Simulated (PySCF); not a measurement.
# The cost of calculations on C2H4ClNSi

C2H4ClNSi (SMILES N#CC[SiH2]Cl) has 9 atoms, and is taken here as neutral and with spin multiplicity 1. An NMR calculation at the PBE0/pcSseg-1 level (119 basis functions) needed 6.4 s in PySCF, on 1 thread of an Arm Neoverse V1. Every run below took under a minute.

Neighbour distances include: Si–Cl 2.01 Å, Si–C 1.92 Å, C–N 1.14 Å, C–C 1.43 Å. NMR calculations, computed with PySCF 2.14.0 (with in-house routines). Settings: pcSseg-1 (119 functions); density fitting. Hardware for each run: 1 thread of an Arm Neoverse V1.

| Method | Mean C shielding (ppm) | Mean H shielding (ppm) | HOMO–LUMO gap (eV) | Wall time | Notes |
| --- | --- | --- | --- | --- | --- |
| PBE | 121.3 | 28.04 | 6.72 | 11 s | also fields on a grid |
| PBE0 | 124.0 | 28.23 | 8.91 | 6.4 s |  |

No cost ratio is given, since the runs differ in settings.

Each time is the wall time of a single run on a shared host, where other jobs can slow it. The results hold for the settings shown, and need not be converged.
